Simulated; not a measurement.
How long does CCSD(T) take for C2H8GeSSi?

C2H8GeSSi (SMILES C=C[SiH2][GeH2][SH]) has 13 atoms, and is taken here as neutral and with spin multiplicity 1. A run at the CCSD(T)/def2-SVP level (136 basis functions) took 11 s, on 2 threads of an Intel Xeon 6975P-C (Granite Rapids). Every run below took under a minute.

Neighbour distances include: Ge–S 2.27 Å, Ge–Si 2.40 Å, Si–C 1.88 Å, C–C 1.34 Å. Single points, run with an electronic-structure code. Each run used 2 threads of an Intel Xeon 6975P-C (Granite Rapids).

Method   Basis                       Energy (hartree)  Correlation energy (hartree)  Wall time  Notes
MP2      def2-TZVPP (306 functions)  −2843.16882       −0.88516                      9.9 s      21 frozen orbitals
CCSD(T)  def2-SVP (136 functions)    −2842.50847       −0.81861                      11 s       21 frozen orbitals

No ratio is drawn from the two times, since the runs differ in settings.

Another geometry was used too. Neighbour distances include: Ge–S 2.22 Å, Ge–Si 2.37 Å, Si–C 1.88 Å, C–C 1.32 Å. Single point, computed with an electronic-structure code. Settings: def2-SVP (136 functions); no search from other starts. r²SCAN-D4 took 1.5 s on 2 threads of an Intel Xeon 6975P-C (Granite Rapids). Result: energy −2845.06503 hartree, HOMO–LUMO gap 4.61 eV.

The CCSD(T)/def2-SVP run was launched with:
    dft run input.yaml --threads 2 --pin off --max-ram 5220MiB --events-out events.jsonl --progress --plain --runs-dir runs

Times are wall-clock times, each measured once on a host shared with other jobs, which makes it rough. The times of the program are those of a development build of December 2026. Unless noted, its times include a search for a lower state from other starts. The results hold for the settings shown, and need not be converged.
